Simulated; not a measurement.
How long does CCSD(T) take for TiB7?

TiB7 has 8 atoms, and is taken here with a charge of −1 and with spin multiplicity 3, which need not be its ground state. A run at the CCSD(T)/def2-SVPD level (174 basis functions) needed 65 s, on 4 threads of an Intel Xeon at 2.6 GHz, building on an earlier run. Every run below took under five minutes.

Neighbour distances: Ti–B 2.06 to 2.32 Å, B–B 1.57 to 1.87 Å. Single points, run with an electronic-structure code. Settings: unrestricted; no search from other starts; started from an earlier run. Hardware for each run: 4 threads of an Intel Xeon at 2.6 GHz.

Method      Basis                       Energy (hartree)  Correlation energy (hartree)  Wall time  Notes
PBE-D4      def2-TZVPD (307 functions)  −1022.83636       –                             17 s
r²SCAN-D4   def2-TZVPD (307 functions)  −1023.17012       –                             31 s
HSE06-D4    def2-TZVPD (307 functions)  −1022.83871       –                             45 s
PBE0-D4     def2-TZVPD (307 functions)  −1022.85992       –                             87 s
r²SCANh-D4  def2-TZVPD (307 functions)  −1023.14717       –                             85 s
MP2         def2-TZVPD (307 functions)  −1021.98093       −1.02728                      29 s       12 frozen orbitals
CCSD(T)     def2-SVPD (174 functions)   −1021.66866       −0.99202                      65 s       12 frozen orbitals

No ratio to PBE-D4/def2-TZVPD is drawn for the higher levels, because of different settings or a start from an earlier run. The highest filled level lies above zero in at least one run, where the extra charge is then held only by the finite basis. ⟨S²⟩ of the unrestricted determinant reaches 3.36, against 2.00 for a pure spin state. The T1 diagnostic reaches 0.096, so coupled cluster is less dependable here than usual.

The CCSD(T)/def2-SVPD run was launched with:
    dft run in.yaml --threads 4 --pin off --events-out ev --progress --plain --max-ram 4787MiB

Each time is the wall time of a single run on a host shared with other jobs, which makes it rough. The program was a development build of December 2026, and later builds may differ in speed. Results belong to these settings; their convergence is not shown here.
